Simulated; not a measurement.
# The cost of calculations on C4H3CoO4Si

C4H3CoO4Si has 13 atoms, and is taken here with a charge of +1 and with spin multiplicity 2. A run at the CCSD(T)/def2-TZVPP level (396 basis functions) finished in 6.3 min, on one NVIDIA H100 GPU and 4 threads of an AMD EPYC 7R13 (Zen 3). Every run below took under ten minutes.

Neighbour distances: Co–Si 2.33 Å, Co–C 1.78 Å, C–O 1.13 to 1.14 Å, Si–H 1.49 Å. Single points, run with an electronic-structure code. Settings: unrestricted. Hardware for each run: one NVIDIA H100 GPU and 4 threads of an AMD EPYC 7R13 (Zen 3).

| Method | Basis | Energy (hartree) | Correlation energy (hartree) | Wall time | Notes |
| --- | --- | --- | --- | --- | --- |
| PBE-D4 | def2-TZVPP (396 functions) | −2126.55160 | – | 27 s |  |
| r²SCAN-D4 | def2-TZVPP (396 functions) | −2127.13002 | – | 92 s |  |
| B3LYP-D4 | def2-TZVPP (396 functions) | −2127.43381 | – | 29 s |  |
| PBE0-D4 | def2-TZVPP (396 functions) | −2126.49951 | – | 22 s |  |
| ωB97M-V | def2-TZVPP (396 functions) | −2127.14045 | – | 39 s |  |
| B2PLYP | def2-TZVPP (396 functions) | −2126.80825 | – | 47 s | 18 frozen orbitals |
| MP2 | def2-QZVPP (716 functions) | −2125.53676 | −2.66935 | 96 s | 18 frozen orbitals |
| CCSD(T) | def2-TZVPP (396 functions) | −2125.34661 | −2.53408 | 6.3 min | 18 frozen orbitals |

No ratio to PBE-D4/def2-TZVPP is drawn for the higher levels, because of different settings or searches for a lower state. ⟨S²⟩ of the unrestricted determinant reaches 1.28, against 0.75 for a pure spin state. The T1 diagnostic reaches 0.047, so coupled cluster is less dependable here than usual.

The CCSD(T)/def2-TZVPP run was launched with `dft run in.yaml --threads 4 --pin off --events-out ev --progress --plain --max-ram 66560MiB --backend cuda --devices 0, --max-vram 37GiB`.

Each time is the wall time of a single run on a host shared with other jobs, which makes it rough. Other jobs may have used the GPU too. The times of the program are those of a development build of December 2026. Unless noted, its times include a search for a lower state from other starts. Results belong to these settings; their convergence is not shown here.
